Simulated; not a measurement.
# The cost of calculations on B7Ge

B7Ge has 8 atoms, and is taken here with a charge of +1 and with spin multiplicity 3, which need not be its ground state. A run at the B3LYP-D4/def2-TZVP level (265 basis functions) needed 12 s, on 4 threads of an Arm Neoverse V2, building on an earlier run. Every run below took under a minute.

Neighbour distances: B–Ge 1.97 to 2.38 Å, B–B 1.56 to 1.84 Å. Single points, run with an electronic-structure code. Settings: def2-TZVP (265 functions); unrestricted; no search from other starts. Each run used 4 threads of an Arm Neoverse V2.

| Method | Energy (hartree) | Wall time | Notes |
| --- | --- | --- | --- |
| PBE-D4 | −2249.91030 | 6.0 s | started from an earlier run |
| B3LYP-D4 | −2250.53583 | 12 s | started from an earlier run |
| PBE0-D4 | −2249.97784 | 13 s |  |

No ratio to PBE-D4 is drawn for B3LYP-D4 or PBE0-D4, because of different settings or a start from an earlier run.

The B3LYP-D4 run was launched with `dft run in.yaml --threads 4 --pin off --events-out ev --progress --plain --max-ram 4787MiB`.

Each time is the wall time of a single run on a shared host, where other jobs can slow it. The program was a development build of December 2026, and later builds may differ in speed. The results hold for the settings shown, and need not be converged.
